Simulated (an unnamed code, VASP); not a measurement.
# How long does HSE06 take for NaI?

The system is a slab of composition NaI. A run at the HSE06 level (2 atoms, 6×6×1 k mesh) needed 27 s in the unnamed code, on one NVIDIA H100 GPU and 2 threads of an AMD EPYC 7R13 (Zen 3).

Cell: 2 atoms, edges of 5.196, 5.196 and 24.600 Å, angles of 90°, 90° and 120°. Single points with forces, stress and bands on a path, computed with the unnamed code. Settings: a 6×6×1 k mesh; no spin polarisation.

| Method | Basis | Gap (eV) | Wall time | Hardware |
| --- | --- | --- | --- | --- |
| PBE | PAW, 420 eV | 4.08 | 5.5 s | 2 threads, Arm Neoverse V1 |
| r²SCAN | PAW, 500 eV | 4.86 | 11 s | 2 threads, AMD EPYC 7R13 (Zen 3) |
| HSE06 | PAW, 420 eV | 5.08 | 27 s | 1 × NVIDIA H100 + 2 threads, AMD EPYC 7R13 (Zen 3) |
| PBE0 | PAW, 420 eV | 5.79 | 28 s | 1 × NVIDIA H100 + 2 threads, AMD EPYC 7R13 (Zen 3) |

No ratio to PBE is drawn for r²SCAN, HSE06 or PBE0, since the runs differ in hardware or settings. From PBE to HSE06 the gap goes from 4.08 to 5.08 eV.

The cell is the same as above. Single points with forces and stress, computed with VASP 6.6.1. Settings: a 6×6×1 k mesh; no spin polarisation.

| Method | Basis | Gap (eV) | Largest force (eV/Å) | Hardware | Notes |
| --- | --- | --- | --- | --- | --- |
| PBE | PAW (I, Na_pv), 400 eV | 4.08 | 0.002 | 1 MPI rank, Intel Xeon (Emerald Rapids) | also fields on a grid |
| r²SCAN | PAW (I, Na_pv), 440 eV | 4.87 | 0.008 | 1 MPI rank, AMD EPYC (Zen 5) | also fields on a grid |
| HSE06 | PAW (I, Na_pv), 400 eV | 5.07 | 0.003 | 1 MPI rank, AMD EPYC (Zen 5) |  |

The gap is 0.99 eV wider with HSE06 than with PBE.

Each step of the HSE06 (VASP) run was launched with `mpirun -np 1 vasp_std > vasp.out`.

Times are wall-clock times, each measured once on a host shared with other jobs, which makes it rough. Other jobs may have used the GPU too. The times of the unnamed code are those of a development build of December 2026. Gaps lie between the cell's highest filled and lowest empty level on the k mesh. The results hold for the settings shown, and need not be converged.
